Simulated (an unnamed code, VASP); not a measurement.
# What PBE and G₀W₀+BSE@PBE cost for CsBr

The system is a crystal of composition CsBr. A run at the G₀W₀+BSE@PBE level (2 atoms, 4×4×4 k mesh) needed 10 min in VASP, with 1 MPI rank on an AMD EPYC 9R45 (Zen 5).

Cell: 2 atoms, space group Pm-3m, edges of 4.320 Å, angles of 90°, 40.30 Å³ per atom. Single points, computed with the unnamed code. Settings: a 4×4×4 k mesh; no spin polarisation.

| Method | Basis | Gap (eV) | Pressure (GPa) | Correlation energy (eV/atom) | Notes |
| --- | --- | --- | --- | --- | --- |
| PBE | PAW, 420 eV | 4.44 | 0.7 | – | also forces and stress |
| PBEsol | PAW, 420 eV | 4.25 | −0.7 | – | also forces and stress |
| r²SCAN | PAW, 500 eV | 5.20 | 0.1 | – | also forces and stress |
| HSE06 | PAW, 420 eV | 5.61 | 0.4 | – | also forces and stress |
| PBE0 | PAW, 420 eV | 6.31 | 0.3 | – | also forces, stress and bands on a path |
| RPA@PBE | norm-conserving potentials, 680 eV | – | – | −11.226 | response to 225 eV, extrapolated |
| G₀W₀@HSE06 | PAW, 420 eV | 7.32 | – | – | 597 empty bands; screening to 220 eV; contour deformation |
| G₀W₀@LDA | PAW, 420 eV | 6.53 | – | – | 303 empty bands; screening to 140 eV; contour deformation |
| G₀W₀@PBE | PAW, 420 eV | 6.80 | – | – | 1097 empty bands; screening to 300 eV; contour deformation |

No ratio to PBE is drawn for the higher levels, because of different hardware or settings or a very short run. From PBE to HSE06 the gap goes from 4.44 to 5.61 eV. The 7.32 eV of G₀W₀@HSE06 is a quasiparticle gap; its starting point has 5.61 eV.

Another cell: 2 atoms, space group Pm-3m, edges of 4.326 Å, angles of 90°, 40.47 Å³ per atom. Single points, computed with VASP 6.6.1. Settings: no spin polarisation.

| Method | Basis | k mesh | Gap (eV) | Lowest direct exciton (eV) | Pressure (GPa) | Wall time | Hardware | Notes |
| --- | --- | --- | --- | --- | --- | --- | --- | --- |
| PBE | PAW (Br_GW, Cs_sv_GW), 450 eV | 3×3×3 | 4.42 | – | 0.6 | 8.1 s | 1 MPI rank, Intel Xeon Platinum 8259CL (Cascade Lake) | also fields on a grid |
| r²SCAN | PAW (Br, Cs_sv), 500 eV | 4×4×4 | 5.17 | – | 0.1 | 31 s | 1 MPI rank, AMD EPYC 9R45 (Zen 5) | also bands on a path |
| HSE06 | PAW (Br, Cs_sv), 400 eV | 4×4×4 | 5.58 | – | 0.3 | 3.9 min | 1 MPI rank, Intel Xeon Platinum 8559C (Emerald Rapids) | also fields on a grid |
| HSE06 | PAW (Br, Cs_sv), 520 eV | 4×4×4 | 5.58 | – | 0.3 | 64 s | 1 × NVIDIA H100 + 1 MPI rank, AMD EPYC 7R13 (Zen 3) | also fields on a grid |
| evGW₀@HSE06 | PAW (Br_GW, Cs_sv_GW), 300 eV | 3×3×3 | 7.32 | – | – | 2.9 min | 4 MPI ranks, Intel Xeon Platinum 8259CL (Cascade Lake) | 188 bands; screening to 100 eV; 4 iterations; PRECFOCK = Fast |
| evGW₀@PBE0 | PAW (Br_GW, Cs_sv_GW), 300 eV | 3×3×3 | 7.54 | – | – | 2.3 min | 4 MPI ranks, Intel Xeon Platinum 8259CL (Cascade Lake) | 188 bands; screening to 100 eV; 4 iterations; PRECFOCK = Fast |
| evGW₀@SCAN | PAW (Br_GW, Cs_sv_GW), 300 eV | 3×3×3 | 7.16 | – | – | 1.8 min | 4 MPI ranks, Intel Xeon Platinum 8259CL (Cascade Lake) | 188 bands; screening to 100 eV; 4 iterations; PRECFOCK = Fast |
| G₀W₀+BSE@PBE | PAW (Br_GW, Cs_sv_GW), 500 eV | 4×4×4 | 6.70 | 5.79 | – | 10 min | 1 MPI rank, AMD EPYC 9R45 (Zen 5) | 205 bands; screening to 150 eV; BSE over 3 filled and 6 empty bands; PRECFOCK = Fast in GW |

No ratio to PBE is drawn for the higher levels, since the runs differ in hardware and settings. The 7.32 eV of evGW₀@HSE06 is a quasiparticle gap; its starting point has 5.62 eV. The exciton of G₀W₀+BSE@PBE is to be compared with that run's direct quasiparticle gap of 6.70 eV. The times of HSE06 (CPU) and HSE06 (GPU) include a first step with PBE, which took 6.8 s and 6.3 s. Of the 10 min for G₀W₀+BSE@PBE, the GW step itself took 6.6 min and the BSE step took 25 s.

The starting cell is the same as just above. Relaxations of cell and atoms, run with VASP 6.6.1. Settings: no spin polarisation.

| Method | Basis | k mesh | Relaxed volume (Å³/atom) | Gap (eV) | Wall time | Hardware |
| --- | --- | --- | --- | --- | --- | --- |
| PBE | PAW (Br, Cs_sv), 500 eV | 6×6×6 | 42.40 | 4.23 | 19 s | 1 MPI rank, Intel Xeon 6975P-C (Granite Rapids) |
| r²SCAN-D3(BJ) | PAW (Br, Cs_sv), 600 eV | 6×6×6 | 39.41 | 5.28 | 1.9 min | 1 MPI rank, Intel Xeon Platinum 8488C (Sapphire Rapids) |
| HSE06 | PAW (Br, Cs_sv), 500 eV | 4×4×4 | 41.41 | 5.48 | 34 min | 1 × NVIDIA H100 + 1 MPI rank, AMD EPYC 7R13 (Zen 3) |

No ratio to PBE is drawn for r²SCAN-D3(BJ) or HSE06, since the runs differ in hardware and settings. The time of HSE06 includes a first relaxation with PBE, which took 39 s.

Each step of the G₀W₀+BSE@PBE run was launched with `mpirun -np 1 vasp_std > vasp.out`.

Times are wall-clock times, each measured once on a shared host, where other jobs can slow it. Other jobs may have used the GPU too. Gaps are read on the k mesh, which can miss the band edges. Results belong to these settings; their convergence is not shown here.
